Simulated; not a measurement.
# CdI2: results and run times by method

The system is a crystal of composition CdI2. A run at the r²SCAN level (6 atoms, 12×12×2 k mesh) needed 32 s, on 2 threads of an Arm Neoverse V1. Every run below took under a minute.

Cell: 6 atoms, space group P6_3/mmc, edges of 4.126, 4.126 and 14.501 Å, angles of 90°, 90° and 120°, 35.63 Å³ per atom. Single points with forces, stress and bands on a path, computed with an electronic-structure code. Settings: a 12×12×2 k mesh; no spin polarisation. Hardware for each run: 2 threads of an Arm Neoverse V1.
- PBE (plane waves to 420 eV with PAW): 14 s; gap 1.48 eV, pressure 1.6 GPa, largest force 0.055 eV/Å
- r²SCAN (plane waves to 500 eV with PAW): 32 s; gap 1.88 eV, pressure 0.9 GPa, largest force 0.007 eV/Å

No ratio is drawn from the two times, since the runs differ in settings.

The r²SCAN run was launched with `dft run input.yaml --threads 2 --pin off --max-ram 3686MiB --backend cpu --events-out ev --progress --plain --runs-dir out`.

Times are wall-clock times, each measured once on a host shared with other jobs, which makes it rough. The times of the program are those of a development build of December 2026. Gaps are read on the k mesh, which can miss the band edges. Results belong to these settings; their convergence is not shown here.
